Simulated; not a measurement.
# Timings for C4H2Cl2Ti: r²SCAN and PBE0

C4H2Cl2Ti has 9 atoms, and is taken here with a charge of +1 and with spin multiplicity 2. A run at the PBE0/def2-SVPD level (184 basis functions) took 53 s, on 2 threads of an Arm Neoverse V2. Every run below took under a minute.

Neighbour distances: Ti–Cl 2.16 Å, Ti–C 1.99 Å, C–C 1.23 Å, C–H 1.08 Å. Single point, computed with an electronic-structure code. Settings: def2-SVPD (184 functions); unrestricted. PBE0 took 53 s on 2 threads of an Arm Neoverse V2. Result: energy −1921.92312 hartree.

Another geometry was used too. Neighbour distances: Ti–Cl 2.13 to 2.19 Å, Ti–C 1.99 Å, C–C 1.18 to 1.26 Å, C–H 1.03 to 1.06 Å. The geometry need not be a minimum. Single point, run with an electronic-structure code. Settings: 6-31G* (130 functions); unrestricted. r²SCAN-D4 took 48 s on 4 threads of an Arm Neoverse V2. Result: energy −1922.85473 hartree.

The PBE0/def2-SVPD run was launched with `dft run input.yaml --threads 2 --pin off --max-ram 6090MiB --events-out events.jsonl --progress --plain --runs-dir runs`.

Times are wall-clock times, each measured once on a shared host, where other jobs can slow it. The program was a development build of December 2026, and later builds may differ in speed. Unless noted, its times include a search for a lower state from other starts. Results belong to these settings; their convergence is not shown here.
